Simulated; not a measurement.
MoBr6: results and run times by method

MoBr6 has 7 atoms, and is taken here as neutral and with spin multiplicity 3, which need not be its ground state. A run at the r²SCAN-D4/def2-SVP level (223 basis functions) needed 83 s, on 4 threads of an Arm Neoverse V1, building on an earlier run. Every run below took under five minutes.

Neighbour distances: Mo–Br 2.47 Å. Single points, run with an electronic-structure code. Settings: def2-SVP (223 functions); unrestricted; no search from other starts; core potential. Each run used 4 threads of an Arm Neoverse V1.

Method     Energy (hartree)  Wall time  Notes
PBE-D4     −15509.18883      45 s
r²SCAN-D4  −15511.44643      83 s       started from an earlier run

No ratio is drawn from the two times, since the runs differ in settings.

The r²SCAN-D4 run was launched with:
    dft run in.yaml --threads 4 --pin off --events-out ev --progress --plain --max-ram 4787MiB

Times are wall-clock times, each measured once on a host shared with other jobs, which makes it rough. The program was a development build of December 2026, and later builds may differ in speed. Results belong to these settings; their convergence is not shown here.
